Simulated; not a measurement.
# How long does PBE0 take for C2H5AlBClO?

C2H5AlBClO (SMILES C[C]1(Cl)[BH][Al]1[OH]) has 11 atoms, and is taken here as neutral and with spin multiplicity 1. A geometry optimisation at the PBE0/def2-SVP level (117 basis functions) needed 79 s, on 2 threads of an Intel Xeon 6975P-C (Granite Rapids). Every run below took under five minutes.

Neighbour distances at the start include: C–Cl 1.75 Å, Al–O 1.84 Å, Al–C 1.87 Å, Al–B 2.16 Å. Geometry optimisations, run with an electronic-structure code. Settings: def2-SVP (117 functions).
- PBE-D4: 43 s on 4 threads of an Arm Neoverse V1; energy −881.02371 hartree, dipole 5.23 D
- PBE0: 79 s on 2 threads of an Intel Xeon 6975P-C (Granite Rapids); energy −881.08743 hartree, dipole 6.00 D

No ratio is drawn from the two times, since the runs differ in hardware and settings.

The PBE0 run was launched with `dft run input.yaml --threads 2 --pin off --max-ram 3072MiB --backend cpu --events-out ev --progress --plain --runs-dir out`.

Times are wall-clock times, each measured once on a shared host, where other jobs can slow it. The times of the program are those of a development build of December 2026. Unless noted, its times include a search for a lower state from other starts. The results hold for the settings shown, and need not be converged.
